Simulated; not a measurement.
The cost of calculations on Mg2LuTi3S8

The system is a crystal of composition Mg2LuTi3S8. A run at the r²SCAN level (14 atoms, 6×6×6 k mesh) needed 13 min, on 1 thread of an Arm Neoverse V1.

Cell: 14 atoms, space group R-3m, edges of 7.515 Å, angles of 58.7°, 20.79 Å³ per atom. Single points with forces, stress, populations, fields on a grid and field gradients, run with an electronic-structure code. Settings: a 6×6×6 k mesh; spin-polarised. Each one ran with 1 thread of an Arm Neoverse V1.

Method  Basis        Gap (eV)  Pressure (GPa)  Largest force (eV/Å)  Net moment (μB)  Wall time
PBE     PAW, 420 eV  none      0.0             0.081                 2.85             4.3 min
r²SCAN  PAW, 500 eV  0.04      0.0             0.133                 3.00             13 min

No cost ratio is given, since the runs differ in settings.

The r²SCAN run was launched with:
    dft run input.yaml --threads 1 --pin off --max-ram 3072MiB --backend cpu --events-out ev --progress --plain --runs-dir out

Each time is the wall time of a single run on a shared host, where other jobs can slow it. The program was a development build of December 2026, and later builds may differ in speed. With spin, its times can include a search for a lower state. Gaps are read on the k mesh, which can miss the band edges. Results belong to these settings; their convergence is not shown here.
